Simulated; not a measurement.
# How long does RPA@HF take for SiH3TeOF?

SiH3TeOF has 7 atoms, and is taken here with a charge of −1 and with spin multiplicity 2. A run at the RPA@HF/def2-TZVPP level (196 basis functions) finished in 10 s, on 2 threads of an Arm Neoverse V2. Every run below took under a minute.

Neighbour distances include: Si–Te 2.30 Å, Si–F 1.69 Å, Si–O 1.62 Å, Te–H 1.77 Å. The geometry need not be a minimum. Single point, computed with an electronic-structure code. Settings: def2-TZVPP (196 functions); unrestricted; scalar-relativistic; core potential. RPA@HF (11 frozen orbitals) took 10 s on 2 threads of an Arm Neoverse V2. Result: energy −733.99117 hartree, correlation energy −1.19744 hartree.

Another geometry was used too. Neighbour distances include: Si–Te 2.36 Å, Si–F 1.46 Å, Si–O 1.72 Å, Te–H 1.65 Å. The geometry need not be a minimum. Single point, run with an electronic-structure code. Settings: def2-TZVPP (196 functions); unrestricted; core potential. HSE06 took 12 s on 2 threads of an Arm Neoverse V2. Result: energy −734.23929 hartree.

The RPA@HF run was launched with `dft run in.yaml --threads 2 --pin off --events-out ev --progress --plain --max-ram 4352MiB`.

Each time is the wall time of a single run on a shared host, where other jobs can slow it. The program was a development build of December 2026, and later builds may differ in speed. Unless noted, its times include a search for a lower state from other starts. Results belong to these settings; their convergence is not shown here.
